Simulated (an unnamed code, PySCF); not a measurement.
The cost of calculations on AlSiNH6SO

AlSiNH6SO (SMILES [NH2][Al]([SH])[O][SiH3]) has 11 atoms, and is taken here as neutral and with spin multiplicity 1. A run at the CCSD(T)/def2-TZVPP level (272 basis functions) took 54 s in the unnamed code, on 4 threads of an AMD EPYC 9R45 (Zen 5).

Neighbour distances include: Al–S 2.18 Å, Si–O 1.62 Å, Al–O 1.68 Å, Al–N 1.75 Å. Single points, run with the unnamed code. Each one ran with 4 threads of an AMD EPYC 9R45 (Zen 5).

Method      Basis                       Energy (hartree)  Correlation energy (hartree)  HOMO–LUMO gap (eV)  Dipole (D)  Wall time  Notes
LDA         def2-TZVPP (272 functions)  −1059.36998       –                             4.74                –           0.70 s
revPBE-D4   def2-TZVPP (272 functions)  −1063.76196       –                             4.90                –           1.1 s
B97M-V      def2-TZVPP (272 functions)  −1063.71534       –                             5.33                –           3.0 s
r²SCAN-D4   def2-TZVPP (272 functions)  −1063.83560       –                             5.57                1.30        2.1 s      also forces
HSE06-D4    def2-TZVPP (272 functions)  −1063.43412       –                             6.20                –           1.8 s
PBE0-D4     def2-TZVPP (272 functions)  −1063.46118       –                             6.98                –           1.6 s
r²SCAN0-D4  def2-TZVPP (272 functions)  −1063.80599       –                             7.44                –           2.4 s
B2PLYP      def2-TZVPP (272 functions)  −1063.52798       –                             –                   –           2.6 s      17 frozen orbitals
MP2         def2-QZVPP (504 functions)  −1062.41240       −0.89043                      –                   –           9.0 s      17 frozen orbitals
RPA@PBE     def2-TZVPP (272 functions)  −1062.80120       −1.37898                      –                   –           2.5 s      17 frozen orbitals
CCSD(T)     def2-TZVPP (272 functions)  −1062.39359       −0.90658                      –                   –           54 s       17 frozen orbitals

With matching settings and hardware, B2PLYP/def2-TZVPP took about 2.5 times as long as revPBE-D4/def2-TZVPP, RPA@PBE/def2-TZVPP about 2.4 times and CCSD(T)/def2-TZVPP about 51 times. No ratio to revPBE-D4/def2-TZVPP is drawn for r²SCAN-D4/def2-TZVPP or MP2/def2-QZVPP, since the runs differ in settings.

Neighbour distances include: Al–S 2.18 Å, Si–O 1.62 Å, Al–O 1.68 Å, Al–N 1.75 Å. Single points with forces, computed with PySCF 2.14.0. Hardware for each run: 1 thread of an Intel Xeon at 2.5 GHz (Skylake/Cascade Lake).

Method  Basis                        Energy (hartree)  HOMO–LUMO gap (eV)  Dipole (D)
SVWN5   aug-cc-pVDZ (181 functions)  −1059.27825       4.56                1.23
r²SCAN  cc-pVDZ (112 functions)      −1063.71677       5.61                1.32
HF      def2-SVP (112 functions)     −1060.98724       12.97               1.29
B3LYP   def2-SVP (112 functions)     −1063.54040       6.50                1.28

No ratio to SVWN5/aug-cc-pVDZ is drawn for r²SCAN/cc-pVDZ or B3LYP/def2-SVP, since the runs differ in settings. A busy host probably lengthened the runs of r²SCAN/cc-pVDZ, HF/def2-SVP and B3LYP/def2-SVP.

The CCSD(T)/def2-TZVPP run was launched with:
    dft run in.yaml --threads 4 --pin off --events-out ev --progress --plain --max-ram 10444MiB

Times are wall-clock times, each measured once on a shared host, where other jobs can slow it. The unnamed code was a development build of December 2026, and later builds may differ in speed. Unless noted, its times include a search for a lower state from other starts. The results hold for the settings shown, and need not be converged.
